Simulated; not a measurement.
The cost of calculations on Ba4Bi3

The system is a crystal of composition Ba4Bi3. A relaxation of cell and atoms at the r²SCAN level (14 atoms, 5×5×5 k mesh) finished in 60 s, on 4 threads of an AMD EPYC 9R45 (Zen 5). Every run below took under ten minutes.

Starting cell: 14 atoms, space group I-43d, edges of 9.137 Å, angles of 109.5°, 41.94 Å³ per atom. Relaxations of cell and atoms, computed with an electronic-structure code. Settings: no spin polarisation.

Method  Basis                         k mesh  Relaxed volume (Å³/atom)  Gap (eV)  Wall time  Hardware
PBE     PAW, 420 eV                   6×6×6   43.84                     none      8.0 min    1 thread, Intel Xeon 6975P-C (Granite Rapids)
r²SCAN  PAW (an earlier set), 500 eV  5×5×5   43.58                     none      60 s       4 threads, AMD EPYC 9R45 (Zen 5)

No ratio is drawn from the two times, since the runs differ in hardware and settings.

The r²SCAN run was launched with:
    dft run input.yaml --threads 4 --pin off --max-ram 10240MiB --backend cpu --events-out ev --progress --plain --runs-dir out

Times are wall-clock times, each measured once on a host shared with other jobs, which makes it rough. The program was a development build of December 2026, and later builds may differ in speed. The results hold for the settings shown, and need not be converged.
